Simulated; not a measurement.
# BNHS at 13 levels of theory: results, times and hardware

BNHS has 4 atoms, and is taken here as neutral and with spin multiplicity 2. A run at the CCSD(T)/def2-QZVPP level (214 basis functions) took 49 s, on 4 threads of an Arm Neoverse N1.

Neighbour distances: N–S 1.59 Å, B–N 1.26 Å, B–H 1.17 Å. The geometry need not be a minimum. Single points, run with an electronic-structure code.

| Method | Basis | Energy (hartree) | Correlation energy (hartree) | Wall time | Hardware | Notes |
| --- | --- | --- | --- | --- | --- | --- |
| PBE | cc-pVDZ (51 functions) | −478.07904 | – | 1.7 s | 1 thread, Arm Neoverse V1 | unrestricted |
| r²SCAN | cc-pVDZ (51 functions) | −478.27761 | – | 4.8 s | 1 thread, Arm Neoverse V1 | unrestricted |
| HF | cc-pVDZ (51 functions) | −477.21609 | – | 0.84 s | 1 thread, Arm Neoverse V1 | unrestricted |
| B3LYP | cc-pVDZ (51 functions) | −478.37441 | – | 2.9 s | 1 thread, Arm Neoverse V1 | unrestricted |
| PBE0 | cc-pVDZ (51 functions) | −478.11268 | – | 2.1 s | 1 thread, Arm Neoverse V1 | unrestricted |
| ωB97M-V | cc-pVDZ (51 functions) | −478.30192 | – | 10 s | 1 thread, Arm Neoverse V1 | unrestricted |
| B2PLYP | cc-pVDZ (51 functions) | −478.13345 | – | 2.5 s | 1 thread, Arm Neoverse V1 | 7 frozen orbitals; unrestricted |
| RPA@PBE | cc-pVDZ (51 functions) | −477.75834 | −0.57303 | 3.0 s | 1 thread, Arm Neoverse V1 | 7 frozen orbitals; unrestricted |
| SC-NEVPT2(3,3) | cc-pVDZ (51 functions) | −477.56490 | – | 2.2 s | 1 thread, Arm Neoverse N1 | frozen core; restricted open-shell |
| CCSD(T) | cc-pVDZ (51 functions) | −477.60283 | −0.38674 | 2.4 s | 1 thread, Arm Neoverse V1 | 7 frozen orbitals; unrestricted |
| CCSD(T) | def2-TZVPP (118 functions) | −477.74064 | −0.48305 | 4.2 s | 1 × NVIDIA H100 + 2 threads, AMD EPYC 7R13 (Zen 3) | 7 frozen orbitals; unrestricted |
| CCSD(T) | def2-QZVPP (214 functions) | −477.78731 | −0.51460 | 49 s | 4 threads, Arm Neoverse N1 | 7 frozen orbitals; unrestricted |
| CCSDT | STO-3G (20 functions) | −471.99696 | −0.15915 | 1.6 s | 1 thread, Arm Neoverse V1 | 7 frozen orbitals; unrestricted |
| CCSDT(Q) | cc-pVDZ (51 functions) | −477.60511 | −0.38902 | 82 s | 1 thread, Arm Neoverse V1 | 7 frozen orbitals; unrestricted |

No ratio to PBE/cc-pVDZ is drawn for the higher levels, because of different hardware or settings or searches for a lower state. CCSDT(Q)/cc-pVDZ lies 2.28 millihartree below CCSD(T)/cc-pVDZ. A busy host probably lengthened the run of CCSD(T)/def2-TZVPP.

Neighbour distances: N–S 1.59 Å, B–N 1.26 Å, B–H 1.17 Å. The geometry need not be a minimum. Single points, run with an electronic-structure code. Settings: cc-pVDZ (51 functions); unrestricted. Hardware for each run: 1 thread of an Arm Neoverse N1.

| Method | Energy (hartree) | Correlation energy (hartree) | Wall time | Notes |
| --- | --- | --- | --- | --- |
| PBE | −478.07454 | – | 7.5 s |  |
| MP2 | −477.56880 | −0.36077 | 4.0 s | no frozen orbitals; also forces |

No ratio is drawn from the two times, since the runs differ in settings.

The CCSD(T)/def2-QZVPP run was launched with `dft run in.yaml --threads 4 --pin off --events-out ev --progress --plain --max-ram 9574MiB`.

Each time is the wall time of a single run on a host shared with other jobs, which makes it rough. Other jobs may have used the GPU too. The program was a development build of December 2026, and later builds may differ in speed. Unless noted, its times include a search for a lower state from other starts. Results belong to these settings; their convergence is not shown here.
